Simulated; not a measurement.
# Timings for SiH4TeO: BLYP, CCSD(T) and more

SiH4TeO (SMILES O[SiH2][TeH]) has 7 atoms, and is taken here as neutral and with spin multiplicity 1. A run at the CCSD(T)/def2-TZVPP level (179 basis functions) took 73 s, on 2 threads of an Arm Neoverse V1.

Neighbour distances include: Si–Te 2.50 Å, Si–O 1.64 Å, Te–H 1.66 Å, Si–H 1.48 Å. Single points, run with an electronic-structure code. Settings: core potential. Each one ran with 2 threads of an Arm Neoverse V1.

| Method | Basis | Energy (hartree) | Correlation energy (hartree) | HOMO–LUMO gap (eV) | Dipole (D) | Wall time | Notes |
| --- | --- | --- | --- | --- | --- | --- | --- |
| BLYP-D4 | def2-TZVPP (179 functions) | −635.18905 | – | 4.09 | – | 2.2 s |  |
| revPBE-D4 | def2-TZVPP (179 functions) | −635.22251 | – | 4.20 | – | 2.1 s |  |
| B97M-V | def2-TZVPP (179 functions) | −635.14173 | – | 4.53 | – | 10 s |  |
| r²SCAN-D4 | def2-TZVPP (179 functions) | −635.29342 | – | 4.66 | 1.15 | 5.5 s | also forces |
| HSE06-D4 | def2-TZVPP (179 functions) | −635.04967 | – | 5.25 | – | 3.1 s |  |
| PBE0-D4 | def2-TZVPP (179 functions) | −635.06189 | – | 6.02 | – | 2.8 s |  |
| r²SCAN0-D4 | def2-TZVPP (179 functions) | −635.25131 | – | 6.32 | – | 5.5 s |  |
| PBE-QIDH | def2-TZVPP (179 functions) | −634.80125 | – | – | – | 6.0 s | 10 frozen orbitals |
| MP2 | def2-QZVPP (329 functions) | −634.27758 | −1.02491 | – | – | 15 s | 10 frozen orbitals |
| RPA@PBE | def2-TZVPP (179 functions) | −634.40902 | −1.21475 | – | – | 5.0 s | 10 frozen orbitals |
| CCSD(T) | def2-TZVPP (179 functions) | −634.09607 | −0.85835 | – | – | 73 s | 10 frozen orbitals |

On like hardware and at like settings, PBE-QIDH/def2-TZVPP took about 2.8 times as long as BLYP-D4/def2-TZVPP, RPA@PBE/def2-TZVPP about 2.3 times and CCSD(T)/def2-TZVPP about 34 times. No ratio to BLYP-D4/def2-TZVPP is drawn for r²SCAN-D4/def2-TZVPP or MP2/def2-QZVPP, since the runs differ in settings.

The CCSD(T)/def2-TZVPP run was launched with `dft run in.yaml --threads 2 --pin off --events-out ev --progress --plain --max-ram 4352MiB`.

Times are wall-clock times, each measured once on a shared host, where other jobs can slow it. The program was a development build of December 2026, and later builds may differ in speed. Unless noted, its times include a search for a lower state from other starts. The results hold for the settings shown, and need not be converged.
